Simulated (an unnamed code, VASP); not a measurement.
# Zr32O64: results and run times by method

The system is a disordered cell of composition Zr32O64. A run at the HSE06 level (96 atoms, 1×1×1 k mesh) finished in 52 s in the unnamed code, on one NVIDIA GB300 GPU and 8 threads of an Arm Neoverse V2.

Cell: 96 atoms, edges of 10.563, 10.736 and 10.908 Å, angles of 90°, 99.6° and 90°, 12.71 Å³ per atom. Single point with forces, populations and analysis of states, run with the unnamed code. Settings: plane waves to 420 eV with PAW; a 1×1×1 k mesh; no spin polarisation. HSE06 took 52 s on one NVIDIA GB300 GPU and 8 threads of an Arm Neoverse V2. Result: gap 5.15 eV, largest force 0.302 eV/Å.

The cell is the same as above. Single point with forces and stress, run with VASP 6.6.1. Settings: plane waves to 520 eV with PAW (O, Zr_sv); a 1×1×1 k mesh; no spin polarisation; PBEsol, on one NVIDIA H100 GPU and 1 MPI rank on an AMD EPYC 7R13 (Zen 3). Result: gap 3.53 eV, pressure −9.7 GPa, largest force 0.088 eV/Å.

A busy host probably lengthened the run of PBEsol.

Each time is the wall time of a single run on a shared host, where other jobs can slow it. Other jobs may have used the GPU too. The unnamed code was a development build of December 2026, and later builds may differ in speed. Gaps lie between the cell's highest filled and lowest empty level on the k mesh. The results hold for the settings shown, and need not be converged.
